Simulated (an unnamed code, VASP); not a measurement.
# The cost of calculations on LaMo17S35

The system is a supercell of composition LaMo17S35 with a charge of +1 per cell. A run at the r²SCANh level (53 atoms, 1×1×1 k mesh) finished in 13 min in VASP, on one NVIDIA H100 GPU and 4 MPI ranks on an AMD EPYC 7R13 (Zen 3).

Cell: 53 atoms, edges of 9.367, 9.367 and 12.083 Å, angles of 90°, 90° and 120°, 17.32 Å³ per atom. Single point with forces and stress, computed with VASP 6.6.1. Settings: plane waves to 440 eV with PAW (La, Mo_sv, S); a 1×1×1 k mesh; no spin polarisation. r²SCANh (PRECFOCK = Fast) took 13 min on one NVIDIA H100 GPU and 4 MPI ranks on an AMD EPYC 7R13 (Zen 3). Result: largest force 0.493 eV/Å.

The time of r²SCANh includes a first step with PBE, which took 2.7 min. A busy host probably lengthened the run of r²SCANh.

Starting cell: 53 atoms, edges of 9.367, 9.367 and 12.083 Å, angles of 90°, 90° and 120°, 17.32 Å³ per atom. Its atoms' positions may differ from those above. Relaxation of the atoms, computed with the unnamed code. Settings: plane waves to 420 eV with PAW (an earlier set); a 1×1×1 shifted k mesh; no spin polarisation; PBE. Result: gap 0.37 eV.

Each step of the r²SCANh run was launched with `mpirun -np 4 vasp_gam > vasp.out`.

Each time is the wall time of a single run on a shared host, where other jobs can slow it. Other jobs may have used the GPU too. The unnamed code was a development build of December 2026. Gaps lie between the cell's highest filled and lowest empty level on the k mesh. The 1×1×1 mesh is coarse, and a denser one would cost more. The results hold for the settings shown, and need not be converged.
